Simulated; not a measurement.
# Cd16Si16P31: results and run times by method

The system is a supercell of composition Cd16Si16P31 with a charge of +3 per cell. A run at the HSE06 level (63 atoms, 1×1×1 shifted k mesh) needed 21 s, on one NVIDIA GB200 GPU and 8 threads of an Arm Neoverse V2.

Cell: 63 atoms, edges of 11.289, 11.289 and 10.501 Å, angles of 90°, 21.24 Å³ per atom. Single point with forces, populations and analysis of states, computed with an electronic-structure code. Settings: plane waves to 420 eV with PAW; a 1×1×1 shifted k mesh; no spin polarisation; symmetry off. HSE06 took 21 s on one NVIDIA GB200 GPU and 8 threads of an Arm Neoverse V2. Result: gap 1.73 eV, largest force 0.354 eV/Å.

Starting cell: 63 atoms, edges of 11.289, 11.289 and 10.501 Å, angles of 90°, 21.24 Å³ per atom. Its atoms' positions may differ from those above. Relaxation of the atoms, run with an electronic-structure code. Further output: populations. Settings: plane waves to 420 eV with PAW; a 1×1×1 shifted k mesh; no spin polarisation; symmetry off. PBEsol took 10 s on one NVIDIA GB300 GPU and 8 threads of an Arm Neoverse V2. Result: gap 1.10 eV.

The HSE06 run was launched with `dft run in.yaml --threads 8 --pin off --max-ram 118750MiB --runs-dir r --events-out ev --progress --plain --backend cuda --devices 0, --max-vram 170GiB`.

Each time is the wall time of a single run on a host shared with other jobs, which makes it rough. Other jobs may have used the GPU too. The times of the program are those of a development build of December 2026. Gaps lie between the cell's highest filled and lowest empty level on the k mesh. The results hold for the settings shown, and need not be converged.
